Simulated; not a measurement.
# How long does revPBE0 take for Li5Al2?

Li5Al2 has 7 atoms, and is taken here as neutral and with spin multiplicity 4, which need not be its ground state. A run at the revPBE0-D4/def2-TZVP level (144 basis functions) finished in 4.6 s, on 4 threads of an Intel Xeon Platinum 8488C (Sapphire Rapids). Every run below took under a minute.

Neighbour distances at the start: Al–Al 2.60 Å, Li–Al 2.61 to 2.98 Å, Li–Li 3.15 Å. Geometry optimisation, computed with an electronic-structure code. Settings: def2-TZVP (144 functions); unrestricted; no search from other starts. r²SCAN-D4 took 17 s on 4 threads of an Intel Xeon Platinum 8488C (Sapphire Rapids). Result: energy −522.38976 hartree, dipole 2.51 D.

The geometry is the same as at the start above. Single point with forces, run with an electronic-structure code. Settings: def2-TZVP (144 functions); unrestricted; no search from other starts. revPBE0-D4 took 4.6 s on 4 threads of an Intel Xeon Platinum 8488C (Sapphire Rapids). Result: energy −522.35841 hartree, dipole 2.00 D.

The revPBE0-D4 run was launched with `dft run in.yaml --threads 4 --pin off --events-out ev --progress --plain --max-ram 3916MiB`.

Each time is the wall time of a single run on a host shared with other jobs, which makes it rough. The times of the program are those of a development build of December 2026. Results belong to these settings; their convergence is not shown here.
